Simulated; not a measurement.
# Timings for C3H5NOSi: r²SCAN, CCSD(T) and more

C3H5NOSi (SMILES [SiH3]c1ncco1) has 11 atoms, and is taken here as neutral and with spin multiplicity 1. A run at the CCSD(T)/def2-SVP level (113 basis functions) took 49 s, on 2 threads of an AMD EPYC (Zen 3). Every run below took under a minute.

Neighbour distances include: Si–C 1.88 Å, C–O 1.36 to 1.37 Å, C–N 1.30 to 1.38 Å, C–C 1.36 Å. Single points, run with an electronic-structure code. Hardware for each run: 2 threads of an AMD EPYC (Zen 3).
- MP2 (def2-TZVPP, 267 functions; 10 frozen orbitals): 34 s; energy −535.85882 hartree, correlation energy −1.02468 hartree
- CCSD(T) (def2-SVP, 113 functions; 10 frozen orbitals): 49 s; energy −535.35173 hartree, correlation energy −0.90419 hartree

No ratio is drawn from the two times, since the runs differ in settings.

Another geometry was used too. Neighbour distances include: Si–C 1.88 Å, C–O 1.35 Å, C–N 1.30 to 1.36 Å, C–C 1.36 Å. Single point, run with an electronic-structure code. Settings: def2-SVP (113 functions); no search from other starts. r²SCAN-D4 took 2.3 s on 2 threads of an Arm Neoverse V1. Result: energy −536.32925 hartree.

The CCSD(T)/def2-SVP run was launched with `dft run input.yaml --threads 2 --pin off --max-ram 5220MiB --events-out events.jsonl --progress --plain --runs-dir runs`.

Times are wall-clock times, each measured once on a shared host, where other jobs can slow it. The times of the program are those of a development build of December 2026. Unless noted, its times include a search for a lower state from other starts. The results hold for the settings shown, and need not be converged.
